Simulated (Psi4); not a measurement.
Timings for C2H3N2: DSD-PBEP86, CCSD and more

C2H3N2 has 7 atoms, and is taken here with a charge of −1 and with spin multiplicity 1. A run at the CCSD/def2-SVPD level (104 basis functions) needed 51 s in Psi4, on 1 thread of an Intel Xeon 6975P-C (Granite Rapids).

Neighbour distances: C–N 1.22 to 1.25 Å, C–C 1.49 Å, N–H 1.02 Å, C–H 1.09 to 1.10 Å. Single points, computed with Psi4 1.11. Settings: def2-SVPD (104 functions). Each run used 1 thread of an Intel Xeon 6975P-C (Granite Rapids).

Method      Energy (hartree)  Correlation energy (hartree)  Wall time  Notes
DSD-PBEP86  −186.93737        –                             16 s       4 frozen orbitals; density fitting for correlation
MP3         −186.78813        −0.63199                      9.9 s      4 frozen orbitals
CCSD        −186.79682        −0.64068                      51 s       4 frozen orbitals

No ratio to DSD-PBEP86 is drawn for MP3 or CCSD, since the runs differ in settings.

The CCSD run was launched with:
    psi4 c2h3n2.in c2h3n2.out -n 1

Each time is the wall time of a single run on a host shared with other jobs, which makes it rough. The results hold for the settings shown, and need not be converged.
